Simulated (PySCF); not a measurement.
# What mPW1PW91 and PBE0 cost for C8H9FO

C8H9FO (SMILES C#CC(=CCF)OC(=C)C) has 19 atoms, and is taken here as neutral and with spin multiplicity 1. An NMR calculation at the PBE0/pcSseg-1 level (215 basis functions) finished in 76 s in PySCF, on 1 thread of an Arm Neoverse N1.

Neighbour distances: C–F 1.38 Å, C–O 1.37 Å, C–C 1.21 to 1.49 Å, C–H 1.07 to 1.11 Å. NMR calculations, run with PySCF 2.14.0 (with in-house routines). Settings: pcSseg-1 (215 functions); density fitting. Hardware for each run: 1 thread of an Arm Neoverse N1.

| Method | Mean C shielding (ppm) | Mean H shielding (ppm) | HOMO–LUMO gap (eV) | Wall time | Notes |
| --- | --- | --- | --- | --- | --- |
| PBE0 | 83.6 | 27.47 | 5.66 | 76 s | also field gradients |
| mPW1PW91 | 82.8 | 27.52 | 5.67 | 73 s |  |

No cost ratio is given, since the runs differ in settings.

Times are wall-clock times, each measured once on a shared host, where other jobs can slow it. Results belong to these settings; their convergence is not shown here.
